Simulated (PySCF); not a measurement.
# The cost of calculations on C4H3FSe2

C4H3FSe2 (SMILES FC1=C[Se]C=C[Se]1) has 10 atoms, and is taken here as neutral and with spin multiplicity 1. An NMR calculation at the PBE0/pcSseg-1 level (182 basis functions) finished in 14 s in PySCF, on 1 thread of an AMD EPYC 9R45 (Zen 5). Every run below took under a minute.

Neighbour distances: C–Se 1.89 to 1.91 Å, C–F 1.34 Å, C–C 1.32 to 1.33 Å, C–H 1.08 Å. NMR calculations with field gradients, run with PySCF 2.14.0 (with in-house routines). Settings: pcSseg-1 (182 functions); density fitting. Each one ran with 1 thread of an AMD EPYC 9R45 (Zen 5).
- KT3 (also a triplet excitation): 22 s; mean C shielding 60.8 ppm, mean H shielding 25.50 ppm, HOMO–LUMO gap 3.21 eV
- PBE0: 14 s; mean C shielding 50.6 ppm, mean H shielding 25.23 ppm, HOMO–LUMO gap 5.11 eV

No ratio is drawn from the two times, since the runs differ in settings.

Each time is the wall time of a single run on a host shared with other jobs, which makes it rough. Results belong to these settings; their convergence is not shown here.
